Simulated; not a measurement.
# GaSiH7O4 at 2 levels of theory: results, times and hardware

GaSiH7O4 (SMILES O[SiH2][OH+][GaH-]([OH])[OH]) has 13 atoms, and is taken here as neutral and with spin multiplicity 1. A run at the r²SCAN-D4/def2-SVP level (141 basis functions) needed 1.7 s, on 2 threads of an Intel Xeon 6975P-C (Granite Rapids).

Neighbour distances include: Ga–O 1.74 to 2.10 Å, Si–O 1.59 to 1.69 Å, Ga–H 1.51 Å, Si–H 1.46 Å. Single points, computed with an electronic-structure code. Each run used 2 threads of an Intel Xeon 6975P-C (Granite Rapids).

| Method | Basis | Energy (hartree) | HOMO–LUMO gap (eV) | Wall time | Notes |
| --- | --- | --- | --- | --- | --- |
| r²SCAN-D4 | def2-SVP (141 functions) | −2518.84801 | 6.36 | 1.7 s | no search from other starts |
| HF | STO-3G (54 functions) | −2486.00520 | – | 0.30 s |  |

No ratio is drawn from the two times, since the runs differ in settings.

The r²SCAN-D4/def2-SVP run was launched with `dft run input.yaml --threads 2 --pin off --max-ram 6090MiB --events-out events.jsonl --progress --plain --runs-dir runs`.

Times are wall-clock times, each measured once on a shared host, where other jobs can slow it. The times of the program are those of a development build of December 2026. Unless noted, its times include a search for a lower state from other starts. Results belong to these settings; their convergence is not shown here.
